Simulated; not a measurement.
# The cost of calculations on C2H2BO

C2H2BO has 6 atoms, and is taken here with a charge of +1 and with spin multiplicity 1. A geometry optimisation at the PBE0-D4/def2-TZVP level (136 basis functions) needed 52 s, on 2 threads of an Arm Neoverse V1. Every run below took under a minute.

Neighbour distances at the start: C–O 1.22 to 1.28 Å, B–C 1.40 Å, B–H 1.23 Å. Geometry optimisation, run with an electronic-structure code. Settings: def2-TZVP (136 functions). PBE0-D4 took 52 s on 2 threads of an Arm Neoverse V1. Result: energy −176.84537 hartree.

Neighbour distances at the start: C–O 1.20 to 1.41 Å, B–C 1.39 Å, B–H 1.19 Å. Geometry optimisation, computed with an electronic-structure code. Settings: def2-SVP (66 functions). PBE-D4 took 7.0 s on 2 threads of an Arm Neoverse V1. Result: energy −176.56702 hartree.

The PBE0-D4/def2-TZVP run was launched with `dft run in.yaml --threads 2 --pin off --events-out ev --progress --plain --max-ram 4352MiB`.

Each time is the wall time of a single run on a host shared with other jobs, which makes it rough. The times of the program are those of a development build of December 2026. Unless noted, its times include a search for a lower state from other starts. Results belong to these settings; their convergence is not shown here.
